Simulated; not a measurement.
# Timings for CH4Cl4Si: PBE, CCSD(T) and more

CH4Cl4Si has 10 atoms, and is taken here as neutral and with spin multiplicity 1. A run at the CCSD(T)/def2-TZVPP level (297 basis functions) needed 9.3 min, on 8 threads of an AMD EPYC.

Neighbour distances: Si–Cl 2.02 Å, C–H 1.09 Å. No bond of normal length joins SiCl4 and CH4, which come within 3.35 Å. The geometry need not be a minimum. Single points, computed with an electronic-structure code. Each run used 8 threads of an AMD EPYC.

| Method | Basis | Energy (hartree) | Correlation energy (hartree) | HOMO–LUMO gap (eV) | Wall time | Notes |
| --- | --- | --- | --- | --- | --- | --- |
| LDA | def2-TZVPP (297 functions) | −2163.60439 | – | – | 9.6 s |  |
| PBE-D4 | def2-TZVPP (297 functions) | −2170.15077 | – | – | 12 s |  |
| B97M-V | def2-TZVPP (297 functions) | −2170.55903 | – | – | 27 s |  |
| r²SCAN-D4 | def2-TZVPP (297 functions) | −2170.93631 | – | – | 16 s |  |
| HF | STO-3G (54 functions) | −2143.84836 | – | – | 1.7 s |  |
| B3LYP-D4 | def2-TZVPP (297 functions) | −2171.19976 | – | – | 18 s |  |
| PBE0-D4 | def2-TZVPP (297 functions) | −2170.33620 | – | 8.96 | 22 s |  |
| ωB97M-V | def2-TZVPP (297 functions) | −2170.97086 | – | – | 36 s |  |
| B2PLYP | def2-TZVPP (297 functions) | −2170.42390 | – | – | 31 s | 26 frozen orbitals |
| MP2 | def2-QZVPP (527 functions) | −2168.65220 | −1.16626 | – | 80 s | 26 frozen orbitals |
| RPA@PBE | def2-TZVPP (297 functions) | −2169.11605 | −1.76352 | – | 28 s | 26 frozen orbitals |
| CCSD(T) | def2-TZVPP (297 functions) | −2168.61509 | −1.19119 | – | 9.3 min | 26 frozen orbitals |

No ratio to PBE-D4/def2-TZVPP is drawn for the higher levels, because of different settings or possibly different loads on the hosts.

The CCSD(T)/def2-TZVPP run was launched with `dft run in.yaml --threads 8 --pin off --events-out ev --progress --plain --max-ram 19148MiB`.

Times are wall-clock times, each measured once on a shared host, where other jobs can slow it. The program was a development build of December 2026, and later builds may differ in speed. Unless noted, its times include a search for a lower state from other starts. The results hold for the settings shown, and need not be converged.
